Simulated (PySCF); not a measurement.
PbH5O: results and run times by method

PbH5O has 7 atoms, and is taken here with a charge of +1 and with spin multiplicity 1. A run at the ωB97X level (65 basis functions) needed 3.4 s in PySCF, on 2 threads of an Intel Xeon Platinum 8488C (Sapphire Rapids), building on an earlier run. Every run below took under ten seconds.

Neighbour distances: Pb–O 2.36 Å, Pb–H 1.74 Å, O–H 0.97 Å. Single points with forces, run with PySCF 2.14.0. Settings: Pb def2-SVP with ECP60, H def2-SVP, O def2-SVP (65 functions); density fitting; started from an earlier run. Each one ran with 2 threads of an Intel Xeon Platinum 8488C (Sapphire Rapids).

Method  Energy (hartree)  HOMO–LUMO gap (eV)  Wall time
TPSS    −270.67590        5.96                4.7 s
ωB97X   −270.73916        12.16               3.4 s

No ratio is drawn from the two times, because of a start from an earlier run.

The ωB97X run was launched with:
    OMP_NUM_THREADS=2 python run.py

Times are wall-clock times, each measured once on a host shared with other jobs, which makes it rough. Results belong to these settings; their convergence is not shown here.
